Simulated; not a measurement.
# C4H4F at 3 levels of theory: results, times and hardware

C4H4F (SMILES C=C=C[CH+]F) has 9 atoms, and is taken here with a charge of +1 and with spin multiplicity 1. A run at the CCSD(T)/def2-SVP level (90 basis functions) needed 6.6 s, on 1 thread of an Intel Xeon Platinum 8488C (Sapphire Rapids).

Neighbour distances: C–F 1.27 Å, C–C 1.28 to 1.38 Å, C–H 1.10 Å. Single points, computed with an electronic-structure code. Each run used 1 thread of an Intel Xeon Platinum 8488C (Sapphire Rapids).

| Method | Basis | Energy (hartree) | Correlation energy (hartree) | Wall time | Notes |
| --- | --- | --- | --- | --- | --- |
| MP2 | def2-TZVPP (211 functions) | −253.82536 | −0.83525 | 5.1 s | 5 frozen orbitals |
| CCSD(T) | def2-SVP (90 functions) | −253.42604 | −0.73719 | 6.6 s | 5 frozen orbitals |

No cost ratio is given, since the runs differ in settings.

Another geometry was used too. Neighbour distances: C–F 1.28 Å, C–C 1.26 to 1.37 Å, C–H 1.09 Å. Single point, computed with an electronic-structure code. Settings: def2-SVP (90 functions); no search from other starts. r²SCAN-D4 took 1.6 s on 1 thread of an Intel Xeon Platinum 8488C (Sapphire Rapids). Result: energy −253.96007 hartree.

The CCSD(T)/def2-SVP run was launched with `dft run input.yaml --threads 1 --pin off --max-ram 2610MiB --events-out events.jsonl --progress --plain --runs-dir runs`.

Each time is the wall time of a single run on a host shared with other jobs, which makes it rough. The program was a development build of December 2026, and later builds may differ in speed. Unless noted, its times include a search for a lower state from other starts. The results hold for the settings shown, and need not be converged.
